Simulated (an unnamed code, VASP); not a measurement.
# B48SiN48: results and run times by method

The system is a slab of composition B48SiN48. A run at the HSE06 level (97 atoms, 1×1×1 k mesh) needed 28 min in VASP, on one NVIDIA H100 GPU and 4 MPI ranks on an AMD EPYC 7R13 (Zen 3).

Cell: 97 atoms, edges of 7.649, 7.212 and 21.924 Å, angles of 90°. Single point with forces, stress and fields on a grid, computed with VASP 6.6.1. Settings: plane waves to 520 eV with PAW (B, N, Si); a 1×1×1 k mesh; no spin polarisation. HSE06 (PRECFOCK = Fast) took 28 min on one NVIDIA H100 GPU and 4 MPI ranks on an AMD EPYC 7R13 (Zen 3). Result: gap 2.53 eV, largest force 0.429 eV/Å.

The time of HSE06 includes a first step with PBE, which took 3.4 min.

Starting cell: 97 atoms, edges of 7.649, 7.212 and 21.924 Å, angles of 90°. Its atoms' positions may differ from those above. Relaxation of the atoms, run with the unnamed code. Further output: populations. Settings: plane waves to 420 eV with PAW; a 2×2×1 k mesh; no spin polarisation; PBEsol. Result: gap 1.47 eV.

Each step of the HSE06 run was launched with `mpirun -np 4 vasp_gam > vasp.out`.

Times are wall-clock times, each measured once on a shared host, where other jobs can slow it. Other jobs may have used the GPU too. The unnamed code was a development build of December 2026. Gaps lie between the cell's highest filled and lowest empty level on the k mesh. The 1×1×1 mesh is coarse, and a denser one would cost more. Results belong to these settings; their convergence is not shown here.
